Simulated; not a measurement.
# CH4BGaSi at 2 levels of theory: results, times and hardware

CH4BGaSi has 8 atoms, and is taken here as neutral and with spin multiplicity 3, which need not be its ground state. A run at the PBE0/def2-TZVPD level (207 basis functions) took 9.6 s, on 2 threads of an AMD EPYC 9R45 (Zen 5). Every run below took under ten seconds.

Neighbour distances include: Ga–C 2.06 Å, Si–C 1.83 Å, B–C 1.36 Å, Si–H 1.49 to 1.51 Å. Single point, computed with an electronic-structure code. Settings: def2-TZVPD (207 functions); unrestricted. PBE0 took 9.6 s on 2 threads of an AMD EPYC 9R45 (Zen 5). Result: energy −2279.13272 hartree.

Another geometry was used too. Neighbour distances include: Ga–C 2.17 Å, Si–C 1.86 Å, B–C 1.37 Å, Si–H 1.48 to 1.52 Å. Single point, run with an electronic-structure code. Settings: def2-SVP (98 functions); unrestricted; no search from other starts. r²SCAN-D4 took 2.0 s on 2 threads of an AMD EPYC 9R45 (Zen 5). Result: energy −2279.08939 hartree.

The PBE0/def2-TZVPD run was launched with `dft run input.yaml --threads 2 --pin off --max-ram 4350MiB --events-out events.jsonl --progress --plain --runs-dir runs`.

Times are wall-clock times, each measured once on a host shared with other jobs, which makes it rough. The program was a development build of December 2026, and later builds may differ in speed. Unless noted, its times include a search for a lower state from other starts. The results hold for the settings shown, and need not be converged.
